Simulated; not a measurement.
# CHClGeLi at 4 levels of theory: results, times and hardware

CHClGeLi (SMILES [CH]1[Li]2[Cl]->[Ge]12) has 5 atoms, and is taken here as neutral and with spin multiplicity 2. A run at the CCSD(T)/def2-SVP level (78 basis functions) finished in 26 s, on 1 thread of an Arm Neoverse V1.

Neighbour distances include: Ge–Cl 2.42 Å, Ge–C 1.83 Å, Li–Ge 2.71 Å, Li–Cl 2.21 Å. Single points, run with an electronic-structure code. Settings: unrestricted. Each one ran with 1 thread of an Arm Neoverse V1.
- PBE0 (def2-TZVPD, 163 functions; also forces): 26 s; energy −2582.97175 hartree, dipole 3.24 D
- MP2 (def2-TZVPP, 154 functions; 15 frozen orbitals): 31 s; energy −2581.38851 hartree, correlation energy −0.59284 hartree
- CCSD(T) (def2-SVP, 78 functions; 15 frozen orbitals): 26 s; energy −2580.83015 hartree, correlation energy −0.50507 hartree

No ratio to PBE0/def2-TZVPD is drawn for MP2/def2-TZVPP or CCSD(T)/def2-SVP, since the runs differ in settings. ⟨S²⟩ of the unrestricted determinant reaches 1.05, against 0.75 for a pure spin state.

Another geometry was used too. Neighbour distances include: Ge–Cl 2.33 Å, Ge–C 1.91 Å, Li–Ge 2.97 Å, Li–Cl 2.25 Å. Single point, run with an electronic-structure code. Settings: def2-SVP (78 functions); unrestricted; no search from other starts. r²SCAN-D4 took 13 s on 1 thread of an Arm Neoverse V1. Result: energy −2582.91481 hartree.

The CCSD(T)/def2-SVP run was launched with `dft run input.yaml --threads 1 --pin off --max-ram 2610MiB --events-out events.jsonl --progress --plain --runs-dir runs`.

Times are wall-clock times, each measured once on a shared host, where other jobs can slow it. The times of the program are those of a development build of December 2026. Unless noted, its times include a search for a lower state from other starts. The results hold for the settings shown, and need not be converged.
